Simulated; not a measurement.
# The cost of calculations on TiCr3Al2C2

The system is a crystal of composition TiCr3Al2C2. A run at the r²SCAN level (8 atoms, 15×15×4 k mesh) finished in 2.9 min, on 2 threads of an Intel Xeon at 2.5 GHz (Skylake/Cascade Lake). Every run below took under five minutes.

Cell: 8 atoms, space group P3m1, edges of 2.892, 2.892 and 12.938 Å, angles of 90°, 90° and 120°, 11.71 Å³ per atom. Single points with forces, stress, Bader charges and fields on a grid, computed with an electronic-structure code. Settings: plane waves to 500 eV with PAW; a 15×15×4 k mesh; no spin polarisation. Each run used 2 threads of an Intel Xeon at 2.5 GHz (Skylake/Cascade Lake).

| Method | Gap (eV) | Pressure (GPa) | Largest force (eV/Å) | Wall time |
| --- | --- | --- | --- | --- |
| PBE | none | −0.2 | 0.253 | 2.2 min |
| r²SCAN | none | −3.3 | 0.304 | 2.9 min |

No ratio is drawn from the two times, since the runs differ in settings.

The r²SCAN run was launched with `dft run input.yaml --threads 2 --pin off --max-ram 4096MiB --backend cpu --events-out ev --progress --plain --runs-dir out`.

Times are wall-clock times, each measured once on a host shared with other jobs, which makes it rough. The program was a development build of December 2026, and later builds may differ in speed. Results belong to these settings; their convergence is not shown here.
